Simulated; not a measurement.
# SnS at 4 levels of theory: results, times and hardware

The system is a crystal of composition SnS. A run at the G₀W₀@PBE level (4 atoms, 6×6×2 k mesh) needed 10 min, on 2 threads of an Arm Neoverse V1.

Cell: 4 atoms, space group P6_3/mmc, edges of 4.885, 4.885 and 5.848 Å, angles of 90°, 90° and 120°, 30.22 Å³ per atom. Single points, computed with an electronic-structure code. Settings: no spin polarisation.

| Method | Basis | k mesh | Gap (eV) | Pressure (GPa) | Wall time | Hardware | Notes |
| --- | --- | --- | --- | --- | --- | --- | --- |
| PBE | PAW, 420 eV | 6×6×4 | 0.63 | 0.9 | 1.9 s | 2 threads, Arm Neoverse V2 | also forces, stress and bands on a path |
| r²SCAN | PAW, 500 eV | 6×6×4 | 0.79 | 0.0 | 4.4 s | 2 threads, Arm Neoverse V2 | also forces and stress |
| HSE06 | PAW, 420 eV | 6×6×2 | 1.07 | 1.1 | 95 s | 4 threads, Arm Neoverse N1 | also forces, stress, bands on a path and fields on a grid |
| G₀W₀@PBE | PAW, 420 eV | 6×6×2 | 0.81 | – | 10 min | 2 threads, Arm Neoverse V1 | 454 empty bands; screening to 140 eV; contour deformation |

No ratio to PBE is drawn for r²SCAN, HSE06 or G₀W₀@PBE, since the runs differ in hardware or settings. The 0.81 eV of G₀W₀@PBE is a quasiparticle gap; its starting point has 0.60 eV.

Starting cell: 4 atoms, space group P6_3/mmc, edges of 4.019, 4.019 and 7.269 Å, angles of 90°, 90° and 120°, 25.42 Å³ per atom. Relaxation of cell and atoms, run with an electronic-structure code. Settings: plane waves to 500 eV with PAW; a 6×6×4 k mesh; no spin polarisation. r²SCAN took 35 s on 2 threads of an AMD EPYC (Zen 3). Result: relaxed volume 24.95 Å³/atom, no gap.

The G₀W₀@PBE run was launched with `dft run input.yaml --threads 2 --pin off --max-ram 3686MiB --backend cpu --events-out ev --progress --plain --runs-dir out`.

Each time is the wall time of a single run on a host shared with other jobs, which makes it rough. The times of the program are those of a development build of December 2026. Gaps are read on the k mesh, which can miss the band edges. The results hold for the settings shown, and need not be converged.
